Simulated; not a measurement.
# The cost of calculations on Mo19Te35

The system is a supercell of composition Mo19Te35. A run at the HSE06 level (54 atoms, 1×1×1 shifted k mesh) finished in 3.8 min, on one NVIDIA H100 GPU and 2 threads of an AMD EPYC 7R13 (Zen 3), building on an earlier run. Every run below took under five minutes.

Cell: 54 atoms, edges of 10.419, 10.419 and 13.773 Å, angles of 90°, 90° and 120°, 23.98 Å³ per atom. Single points with forces, computed with an electronic-structure code. Settings: a 1×1×1 shifted k mesh; spin-polarised; total moment held. Each run used one NVIDIA H100 GPU and 2 threads of an AMD EPYC 7R13 (Zen 3).
- LDA (plane waves to 420 eV with PAW (an earlier set)): 14 s; gap 0.12 eV, largest force 0.896 eV/Å, net moment 2.00 μB
- PBE (plane waves to 550 eV with PAW (an earlier set)): 26 s; gap 0.19 eV, largest force 0.007 eV/Å, net moment 2.00 μB
- r²SCAN (plane waves to 500 eV with PAW (an earlier set)): 48 s; gap 0.34 eV, largest force 0.435 eV/Å, net moment 2.00 μB
- HSE06 (plane waves to 420 eV with PAW (an earlier set); started from an earlier run; also populations, field gradients and analysis of states): 3.8 min; largest force 0.751 eV/Å

No ratio to PBE is drawn for r²SCAN or HSE06, since the runs differ in settings. At one k point in this cell, the results of HSE06 may be off. A busy host probably lengthened the runs of PBE and r²SCAN.

Each time is the wall time of a single run on a shared host, where other jobs can slow it. Other jobs may have used the GPU too. The program was a development build of December 2026, and later builds may differ in speed. With spin, its times can include a search for a lower state. Gaps lie between the cell's highest filled and lowest empty level on the k mesh. Results belong to these settings; their convergence is not shown here.
